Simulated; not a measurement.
# W2Cl6: results and run times by method

W2Cl6 has 8 atoms, and is taken here as neutral and with spin multiplicity 3, which need not be its ground state. A run at the PBE0-D4/def2-TZVP level (302 basis functions) took 80 s, on 4 threads of an Arm Neoverse V2.

Neighbour distances: W–W 2.32 Å, W–Cl 2.27 Å. Single points, run with an electronic-structure code. Settings: def2-TZVP (302 functions); unrestricted; no search from other starts; core potential. Each run used 4 threads of an Arm Neoverse V2.

| Method | Energy (hartree) | Wall time | Notes |
| --- | --- | --- | --- |
| PBE-D4 | −2894.78106 | 63 s | started from an earlier run |
| r²SCAN-D4 | −2895.69340 | 2.8 min | started from an earlier run |
| PBE0-D4 | −2894.85993 | 80 s |  |

No ratio to PBE-D4 is drawn for r²SCAN-D4 or PBE0-D4, because of different settings or a start from an earlier run.

The PBE0-D4 run was launched with `dft run in.yaml --threads 4 --pin off --events-out ev --progress --plain --max-ram 4787MiB`.

Each time is the wall time of a single run on a shared host, where other jobs can slow it. The program was a development build of December 2026, and later builds may differ in speed. Results belong to these settings; their convergence is not shown here.
